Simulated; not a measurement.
# How long does r²SCAN take for PtHgF6?

The system is a periodic cell of composition PtHgF6. A relaxation of cell and atoms at the r²SCAN+rVV10 level (8 atoms, 6×6×6 k mesh) finished in 1.8 min, on 4 threads of an Arm Neoverse V2.

Starting cell: 8 atoms, edges of 5.183, 5.175 and 5.758 Å, angles of 63.3°, 90° and 60.2°, 14.33 Å³ per atom. Relaxation of cell and atoms, computed with an electronic-structure code. Further output: fields on a grid. Settings: plane waves to 500 eV with PAW; a 6×6×6 k mesh; no spin polarisation. r²SCAN+rVV10 took 1.8 min on 4 threads of an Arm Neoverse V2. Result: relaxed volume 13.63 Å³/atom, gap 2.42 eV.

Starting cell: 8 atoms, space group P-1, edges of 5.060, 5.160 and 5.392 Å, angles of 62.5°, 89.8° and 61.6°, 13.21 Å³ per atom. Relaxation of cell and atoms, run with an electronic-structure code. Settings: plane waves to 420 eV with PAW; a 6×6×4 k mesh; no spin polarisation. PBEsol took 84 s on 4 threads of an Arm Neoverse V2. Result: relaxed volume 14.33 Å³/atom, gap 1.76 eV.

The r²SCAN+rVV10 run was launched with `dft run input.yaml --threads 4 --pin off --max-ram 4608MiB --backend cpu --events-out ev --progress --plain --runs-dir out`.

Times are wall-clock times, each measured once on a shared host, where other jobs can slow it. The program was a development build of December 2026, and later builds may differ in speed. Gaps are read on the k mesh, which can miss the band edges. Results belong to these settings; their convergence is not shown here.
